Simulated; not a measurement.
# How long does CCSD(T) take for C3H2F4?

C3H2F4 (SMILES FCC(F)=C(F)F) has 9 atoms, and is taken here as neutral and with spin multiplicity 1. A run at the CCSD(T)/def2-TZVPP level (245 basis functions) needed 4.7 min, on 4 threads of an Arm Neoverse V2. Every run below took under five minutes.

Neighbour distances: C–F 1.31 to 1.38 Å, C–C 1.33 to 1.47 Å, C–H 1.09 Å. Single points, computed with an electronic-structure code. Each one ran with 4 threads of an Arm Neoverse V2.

| Method | Basis | Energy (hartree) | Correlation energy (hartree) | HOMO–LUMO gap (eV) | Dipole (D) | Wall time | Notes |
| --- | --- | --- | --- | --- | --- | --- | --- |
| LDA | def2-TZVPP (245 functions) | −511.49467 | – | 5.15 | – | 1.1 s |  |
| BLYP-D4 | def2-TZVPP (245 functions) | −515.00991 | – | 5.21 | – | 1.8 s |  |
| B97M-V | def2-TZVPP (245 functions) | −514.92371 | – | 5.90 | – | 7.5 s |  |
| r²SCAN-D4 | def2-TZVPP (245 functions) | −514.83833 | – | 5.72 | 1.81 | 4.0 s | also forces |
| BHLYP-D4 | def2-TZVPP (245 functions) | −514.85283 | – | 10.03 | – | 2.8 s |  |
| HSE06-D4 | def2-TZVPP (245 functions) | −514.53376 | – | 6.84 | – | 2.9 s |  |
| PBE0-D4 | def2-TZVPP (245 functions) | −514.55587 | – | 7.63 | – | 2.7 s |  |
| PBE-QIDH | def2-TZVPP (245 functions) | −514.47880 | – | – | – | 5.5 s | 7 frozen orbitals |
| MP2 | def2-QZVPP (459 functions) | −514.29629 | −1.58581 | – | – | 20 s | 7 frozen orbitals |
| RPA@PBE | def2-TZVPP (245 functions) | −514.81423 | −2.21347 | – | – | 5.5 s | 7 frozen orbitals |
| CCSD(T) | def2-TZVPP (245 functions) | −514.21471 | −1.52660 | – | – | 4.7 min | 7 frozen orbitals |

At the same numerical settings on the same kind of machine, PBE-QIDH/def2-TZVPP took about 5.2 times as long as LDA/def2-TZVPP, RPA@PBE/def2-TZVPP about 5.2 times and CCSD(T)/def2-TZVPP about 270 times. No ratio to LDA/def2-TZVPP is drawn for r²SCAN-D4/def2-TZVPP or MP2/def2-QZVPP, since the runs differ in settings.

The CCSD(T)/def2-TZVPP run was launched with `dft run in.yaml --threads 4 --pin off --events-out ev --progress --plain --max-ram 10444MiB`.

Times are wall-clock times, each measured once on a host shared with other jobs, which makes it rough. The program was a development build of December 2026, and later builds may differ in speed. Unless noted, its times include a search for a lower state from other starts. The results hold for the settings shown, and need not be converged.
